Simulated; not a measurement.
Timings for C8H12: PBE, CCSD(T) and more

C8H12 has 20 atoms, and is taken here with a charge of +1 and with spin multiplicity 2. A run at the CCSD(T)/def2-TZVPP level (416 basis functions) took 7.5 min, on one NVIDIA H100 GPU and 2 threads of an AMD EPYC 7R13 (Zen 3). Every run below took under ten minutes.

Neighbour distances: C–C 1.33 to 1.53 Å, C–H 1.08 to 1.10 Å. Single points, computed with an electronic-structure code. Settings: unrestricted. Each run used one NVIDIA H100 GPU and 2 threads of an AMD EPYC 7R13 (Zen 3).

Method     Basis                       Energy (hartree)  Correlation energy (hartree)  Wall time  Notes
PBE-D4     def2-TZVPP (416 functions)  −311.42431        –                             9.5 s
r²SCAN-D4  def2-TZVPP (416 functions)  −311.64933        –                             9.0 s
B3LYP-D4   def2-TZVPP (416 functions)  −311.86963        –                             13 s
PBE0-D4    def2-TZVPP (416 functions)  −311.46087        –                             11 s
ωB97M-V    def2-TZVPP (416 functions)  −311.66777        –                             9.0 s
B2PLYP     def2-TZVPP (416 functions)  −311.52669        –                             11 s       8 frozen orbitals
MP2        def2-QZVPP (816 functions)  −311.08195        −1.34154                      24 s       8 frozen orbitals
CCSD(T)    def2-TZVPP (416 functions)  −311.12175        −1.39503                      7.5 min    8 frozen orbitals

No ratio to PBE-D4/def2-TZVPP is drawn for the higher levels, because of different settings or searches for a lower state.

The CCSD(T)/def2-TZVPP run was launched with:
    dft run in.yaml --threads 2 --pin off --events-out ev --progress --plain --max-ram 32768MiB --backend cuda --devices 0, --max-vram 18GiB

Times are wall-clock times, each measured once on a shared host, where other jobs can slow it. Other jobs may have used the GPU too. The times of the program are those of a development build of December 2026. Unless noted, its times include a search for a lower state from other starts. Results belong to these settings; their convergence is not shown here.
